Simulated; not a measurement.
# The cost of calculations on CaAl35N35

The system is a supercell of composition CaAl35N35 with a charge of −1 per cell. A run at the HSE06 level (71 atoms, 1×1×1 shifted k mesh) took 4.3 min, on 8 threads of an Arm Neoverse V1, building on an earlier run.

Cell: 71 atoms, edges of 9.389, 9.389 and 10.035 Å, angles of 90°, 90° and 120°, 10.79 Å³ per atom. Single points with forces, run with an electronic-structure code. Settings: a 1×1×1 shifted k mesh; spin-polarised; total moment held. Each one ran with 8 threads of an Arm Neoverse V1.

| Method | Basis | Gap (eV) | Largest force (eV/Å) | Net moment (μB) | Wall time | Notes |
| --- | --- | --- | --- | --- | --- | --- |
| PBE | PAW (an earlier set), 420 eV | 0.73 | 0.022 | 1.00 | 8.3 s | started from an earlier run |
| r²SCAN | PAW (an earlier set), 500 eV | 1.15 | 0.197 | 1.00 | 35 s |  |
| HSE06 | PAW (an earlier set), 420 eV | 1.53 | 0.270 | 1.00 | 4.3 min | started from an earlier run; also populations, field gradients and analysis of states |

No ratio to PBE is drawn for r²SCAN or HSE06, since the runs differ in settings. The gap is 0.80 eV wider with HSE06 than with PBE.

The HSE06 run was launched with `dft run input.yaml --threads 8 --pin off --max-ram 19783MiB --backend cpu --events-out ev --progress --plain --runs-dir out`.

Times are wall-clock times, each measured once on a shared host, where other jobs can slow it. The times of the program are those of a development build of December 2026. With spin, its times can include a search for a lower state. Gaps lie between the cell's highest filled and lowest empty level on the k mesh. The 1×1×1 mesh is coarse, and a denser one would cost more. The results hold for the settings shown, and need not be converged.
